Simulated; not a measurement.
# What PBE and CCSD(T) cost for C2H6BrSb

C2H6BrSb has 10 atoms, and is taken here as neutral and with spin multiplicity 1. A run at the CCSD(T)/def2-SVP level (116 basis functions) needed 18 s, on 4 threads of an Arm Neoverse V1, building on an earlier run. Every run below took under a minute.

Neighbour distances: Sb–Br 2.57 Å, C–Sb 2.19 Å, C–H 1.10 Å. Single points, computed with an electronic-structure code. Settings: no search from other starts. Each one ran with 4 threads of an Arm Neoverse V1.

| Method | Basis | Energy (hartree) | Correlation energy (hartree) | HOMO–LUMO gap (eV) | Wall time | Notes |
| --- | --- | --- | --- | --- | --- | --- |
| BLYP-D4 | def2-TZVP (196 functions) | −2894.25420 | – | 3.66 | 2.2 s | core potential; started from an earlier run |
| PBE-D4 | def2-TZVP (196 functions) | −2893.81137 | – | 3.71 | 2.3 s | core potential; started from an earlier run |
| r²SCAN-D4 | def2-TZVP (196 functions) | −2894.34020 | – | 4.12 | 4.7 s | core potential; started from an earlier run |
| HF | STO-3G (61 functions) | −8874.40261 | – | 12.56 | 0.40 s |  |
| PBE0-D4 | def2-TZVP (196 functions) | −2893.92471 | – | 5.52 | 3.5 s | core potential; started from an earlier run |
| ωB97M-V | def2-TZVP (196 functions) | −2894.07136 | – | 9.36 | 11 s | core potential; started from an earlier run |
| ωB97X-V | def2-TZVP (196 functions) | −2894.03082 | – | 9.62 | 9.0 s | core potential; started from an earlier run |
| MP2 | def2-TZVP (196 functions) | −2891.94662 | −0.96782 | – | 3.7 s | 15 frozen orbitals; core potential; started from an earlier run |
| RPA@PBE | def2-TZVP (196 functions) | −2892.39999 | −1.47378 | – | 5.5 s | 15 frozen orbitals; core potential; started from an earlier run |
| CCSD(T) | def2-SVP (116 functions) | −2891.26608 | −0.70348 | – | 18 s | 15 frozen orbitals; core potential; started from an earlier run |

No ratio to PBE-D4/def2-TZVP is drawn for the higher levels, because of different settings or a start from an earlier run.

The CCSD(T)/def2-SVP run was launched with `dft run in.yaml --threads 4 --pin off --events-out ev --progress --plain --max-ram 3916MiB`.

Times are wall-clock times, each measured once on a host shared with other jobs, which makes it rough. The program was a development build of December 2026, and later builds may differ in speed. Results belong to these settings; their convergence is not shown here.
